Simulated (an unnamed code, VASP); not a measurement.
# ZrRu at 3 levels of theory: results, times and hardware

The system is a crystal of composition ZrRu. A run at the HSE06 level (2 atoms, 6×6×6 k mesh) needed 26 s in the unnamed code, on 2 threads of an Arm Neoverse V1.

Cell: 2 atoms, space group Pm-3m, edges of 3.270 Å, angles of 90°, 17.49 Å³ per atom. Single points with forces and stress, computed with the unnamed code. Settings: no spin polarisation. Each one ran with 2 threads of an Arm Neoverse V1.
- PBE (plane waves to 420 eV with PAW; 10×10×10 mesh): 1.1 s; no gap, pressure 0.0 GPa
- r²SCAN (plane waves to 500 eV with PAW; 10×10×10 mesh; also populations and fields on a grid): 3.0 s; no gap, pressure −1.8 GPa
- HSE06 (plane waves to 420 eV with PAW; 6×6×6 mesh; also populations and fields on a grid): 26 s; no gap, pressure −2.8 GPa

No ratio to PBE is drawn for r²SCAN or HSE06, since the runs differ in settings.

Starting cell: 2 atoms, space group Pm-3m, edges of 3.190 Å, angles of 90°, 16.23 Å³ per atom. Relaxation of cell and atoms, run with VASP 6.6.1. Settings: plane waves to 550 eV with PAW (Ru_pv, Zr_sv); a 6×6×6 k mesh; no spin polarisation; r²SCAN with 1 MPI rank on an AMD EPYC 7R13 (Zen 3). Result: relaxed volume 17.34 Å³/atom, no gap.

r²SCAN includes a first relaxation with PBE.

The HSE06 run was launched with `dft run input.yaml --threads 2 --pin off --max-ram 2662MiB --backend cpu --events-out ev --progress --plain --runs-dir out`.

Each time is the wall time of a single run on a shared host, where other jobs can slow it. The times of the unnamed code are those of a development build of December 2026. The results hold for the settings shown, and need not be converged.
